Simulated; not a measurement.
# How long does RPA@HF take for C3H5Cl3HfTe?

C3H5Cl3HfTe has 13 atoms, and is taken here as neutral and with spin multiplicity 3, which need not be its ground state. A run at the RPA@HF/def2-TZVP level (324 basis functions) took 52 s, on one NVIDIA H100 GPU and 2 threads of an AMD EPYC 7R13 (Zen 3). Every run below took under a minute.

Neighbour distances include: Hf–Te 2.82 Å, Hf–Cl 2.25 to 2.54 Å, Hf–C 2.90 to 2.99 Å, C–Te 2.18 Å. The geometry need not be a minimum. Single point, computed with an electronic-structure code. Settings: def2-TZVP (324 functions); restricted open-shell; density fitting; core potential. RPA@HF (22 frozen orbitals) took 52 s on one NVIDIA H100 GPU and 2 threads of an AMD EPYC 7R13 (Zen 3). Result: energy −1811.64210 hartree, correlation energy −1.94601 hartree.

Another geometry was used too. Neighbour distances include: Hf–Te 2.85 Å, Hf–Cl 2.30 to 2.40 Å, Hf–C 2.86 to 2.95 Å, C–Te 2.26 Å. The geometry need not be a minimum. Single point, run with an electronic-structure code. Settings: def2-mTZVP (210 functions); unrestricted; density fitting; core potential. BLYP took 36 s on 2 threads of an AMD EPYC 7R13 (Zen 3). Result: energy −1814.01781 hartree.

The RPA@HF/def2-TZVP run was launched with `dft run in.yaml --threads 2 --pin off --events-out ev --progress --plain --max-ram 20480MiB --backend cuda --devices 0, --max-vram 18GiB`.

Times are wall-clock times, each measured once on a shared host, where other jobs can slow it. Other jobs may have used the GPU too. The times of the program are those of a development build of December 2026. Unless noted, its times include a search for a lower state from other starts. Results belong to these settings; their convergence is not shown here.
